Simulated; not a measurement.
# C5H4F2: results and run times by method

C5H4F2 (SMILES FC1(F)C=CC=C1) has 11 atoms, and is taken here as neutral and with spin multiplicity 1. A run at the CCSD(T)/def2-SVP level (118 basis functions) took 27 s, on 2 threads of an Arm Neoverse V1. Every run below took under a minute.

Neighbour distances: C–F 1.37 Å, C–C 1.35 to 1.53 Å, C–H 1.10 Å. Single points, run with an electronic-structure code. Hardware for each run: 2 threads of an Arm Neoverse V1.

| Method | Basis | Energy (hartree) | Correlation energy (hartree) | Wall time | Notes |
| --- | --- | --- | --- | --- | --- |
| MP2 | def2-TZVPP (273 functions) | −391.92794 | −1.27598 | 13 s | 7 frozen orbitals |
| CCSD(T) | def2-SVP (118 functions) | −391.27709 | −1.08789 | 27 s | 7 frozen orbitals |

No cost ratio is given, since the runs differ in settings.

Another geometry was used too. Neighbour distances: C–F 1.36 Å, C–C 1.33 to 1.52 Å, C–H 1.07 Å. Single point, computed with an electronic-structure code. Settings: def2-SVP (118 functions); no search from other starts. r²SCAN-D4 took 2.9 s on 2 threads of an Arm Neoverse V1. Result: energy −392.07529 hartree, HOMO–LUMO gap 3.44 eV.

The CCSD(T)/def2-SVP run was launched with `dft run input.yaml --threads 2 --pin off --max-ram 5220MiB --events-out events.jsonl --progress --plain --runs-dir runs`.

Each time is the wall time of a single run on a shared host, where other jobs can slow it. The times of the program are those of a development build of December 2026. Unless noted, its times include a search for a lower state from other starts. Results belong to these settings; their convergence is not shown here.
